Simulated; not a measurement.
How long does HSE06 take for AgIn5Se8?

The system is a crystal of composition AgIn5Se8. A run at the HSE06 level (14 atoms, 4×4×2 k mesh) needed 3.6 min, on one NVIDIA H100 GPU and 2 threads of an AMD EPYC 7R13 (Zen 3).

Cell: 14 atoms, space group P-42m, edges of 5.839, 5.839 and 11.959 Å, angles of 90°, 29.12 Å³ per atom. Single points with forces, stress and bands on a path, computed with an electronic-structure code. Settings: a 4×4×2 k mesh; no spin polarisation. Each one ran with one NVIDIA H100 GPU and 2 threads of an AMD EPYC 7R13 (Zen 3).

Method  Basis        Gap (eV)  Pressure (GPa)  Largest force (eV/Å)  Wall time  Notes
PBE     PAW, 420 eV  0.33      1.7             0.243                 12 s
r²SCAN  PAW, 500 eV  0.66      0.0             0.001                 18 s
HSE06   PAW, 420 eV  1.17      0.0             0.120                 3.6 min
PBE0    PAW, 420 eV  1.80      −0.2            0.138                 4.1 min    also fields on a grid

No ratio to PBE is drawn for r²SCAN, HSE06 or PBE0, since the runs differ in settings. From PBE to HSE06 the gap goes from 0.33 to 1.17 eV.

Starting cell: 14 atoms, space group P-42m, edges of 5.902, 5.902 and 12.092 Å, angles of 90°, 30.09 Å³ per atom. Relaxations of cell and atoms, computed with an electronic-structure code. Settings: a 6×6×4 k mesh; no spin polarisation. Hardware for each run: 8 threads of an Intel Xeon Platinum 8581C (Emerald Rapids).

Method      Basis        Relaxed volume (Å³/atom)  Gap (eV)  Wall time
PBE-D3(BJ)  PAW, 420 eV  28.06                     0.27      85 s
r²SCAN      PAW, 500 eV  29.12                     0.66      2.1 min

No cost ratio is given, since the runs differ in settings.

The r²SCAN (relaxation) run was launched with:
    dft run input.yaml --threads 8 --pin off --max-ram 22528MiB --backend cpu --events-out ev --progress --plain --runs-dir out

Each time is the wall time of a single run on a host shared with other jobs, which makes it rough. Other jobs may have used the GPU too. The times of the program are those of a development build of December 2026. Gaps are read on the k mesh, which can miss the band edges. The results hold for the settings shown, and need not be converged.
